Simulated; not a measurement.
# The cost of calculations on Ga32As31Se

The system is a supercell of composition Ga32As31Se with a charge of +1 per cell. A run at the HSE06 level (64 atoms, 1×1×1 shifted k mesh) needed 40 s, on one NVIDIA GB200 GPU and 8 threads of an Arm Neoverse V2. Every run below took under a minute.

Cell: 64 atoms, edges of 11.320 Å, angles of 90°, 22.67 Å³ per atom. Single points with forces, populations and analysis of states, run with an electronic-structure code. Settings: a 1×1×1 shifted k mesh; no spin polarisation; symmetry off. Each one ran with one NVIDIA GB200 GPU and 8 threads of an Arm Neoverse V2.
- r²SCAN (plane waves to 500 eV with PAW): 5.0 s; gap 1.72 eV, largest force 0.051 eV/Å
- HSE06 (plane waves to 420 eV with PAW): 40 s; largest force 0.027 eV/Å

No ratio is drawn from the two times, since the runs differ in settings. At one k point in this cell, the results of HSE06 may be off.

The HSE06 run was launched with `dft run in.yaml --threads 8 --pin off --max-ram 118750MiB --runs-dir r --events-out ev --progress --plain --backend cuda --devices 0, --max-vram 170GiB`.

Each time is the wall time of a single run on a host shared with other jobs, which makes it rough. Other jobs may have used the GPU too. The program was a development build of December 2026, and later builds may differ in speed. Gaps lie between the cell's highest filled and lowest empty level on the k mesh. The results hold for the settings shown, and need not be converged.
